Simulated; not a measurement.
# Timings for C2H5FNSi: PBE, CCSD(T) and more

C2H5FNSi has 10 atoms, and is taken here with a charge of −1 and with spin multiplicity 1. A run at the CCSD(T)/def2-SVP level (99 basis functions) needed 17 s, on 1 thread of an Arm Neoverse V1.

Neighbour distances include: Si–F 1.72 Å, Si–N 1.82 Å, Si–C 1.95 Å, C–C 1.35 Å. Single points, run with an electronic-structure code. Settings: def2-SVP (99 functions). Each one ran with 1 thread of an Arm Neoverse V1.

| Method | Energy (hartree) | Correlation energy (hartree) | Wall time | Notes |
| --- | --- | --- | --- | --- |
| PBE | −522.67159 | – | 2.5 s |  |
| SVWN5 | −520.11850 | – | 1.5 s |  |
| r²SCAN | −522.94063 | – | 6.0 s |  |
| HF | −521.22506 | – | 1.2 s |  |
| B3LYP | −523.11160 | – | 3.3 s |  |
| PBE0-D4 | −522.72066 | – | 2.9 s |  |
| ωB97M-V | −522.98347 | – | 13 s |  |
| B2PLYP | −522.73890 | – | 6.0 s | 9 frozen orbitals |
| MP2 | −521.94538 | −0.72032 | 1.8 s | 9 frozen orbitals |
| RPA@PBE | −522.32789 | −1.14992 | 4.8 s | 9 frozen orbitals |
| CCSD(T) | −522.01330 | −0.78824 | 17 s | 9 frozen orbitals |

On like hardware and at like settings, B2PLYP took about 2.4 times as long as PBE, MP2 about 0.69 times and RPA@PBE about 1.9 times. A ratio under one can come from fewer iterations or a quieter host. No ratio to PBE is drawn for CCSD(T), since the runs differ in settings. MP2 gives 91 % of the correlation energy of CCSD(T).

The CCSD(T) run was launched with `dft run run.yaml --threads 1 --pin off --max-ram 3480MiB --events-out events.jsonl --progress --plain --runs-dir runs`.

Each time is the wall time of a single run on a host shared with other jobs, which makes it rough. The times of the program are those of a development build of December 2026. Unless noted, its times include a search for a lower state from other starts. The results hold for the settings shown, and need not be converged.
